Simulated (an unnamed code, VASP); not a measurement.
# How long does HSE06 take for HgZn?

The system is a crystal of composition HgZn. A run at the HSE06 level (2 atoms, 3×3×3 k mesh) took 44 s in VASP, with 1 MPI rank on an Intel Xeon Platinum 8559C (Emerald Rapids).

Cell: 2 atoms, space group Pm-3m, edges of 3.433 Å, angles of 90°, 20.23 Å³ per atom. Single point, run with VASP 6.6.1. Settings: plane waves to 400 eV with PAW (Hg, Zn); a 3×3×3 k mesh; no spin polarisation. HSE06 took 44 s with 1 MPI rank on an Intel Xeon Platinum 8559C (Emerald Rapids). Result: no gap, pressure −3.3 GPa.

The time of HSE06 includes a first step with PBE, which took 2.4 s.

Starting cell: 2 atoms, space group Pm-3m, edges of 3.426 Å, angles of 90°, 20.10 Å³ per atom. Relaxation of cell and atoms, computed with the unnamed code. Settings: plane waves to 420 eV with PAW; a 16×16×16 k mesh; no spin polarisation; PBE. Result: relaxed volume 20.64 Å³/atom, no gap.

Each step of the HSE06 run was launched with `mpirun -np 1 vasp_std > vasp.out`.

Each time is the wall time of a single run on a host shared with other jobs, which makes it rough. The 3×3×3 mesh is coarse, and a denser one would cost more. Results belong to these settings; their convergence is not shown here.
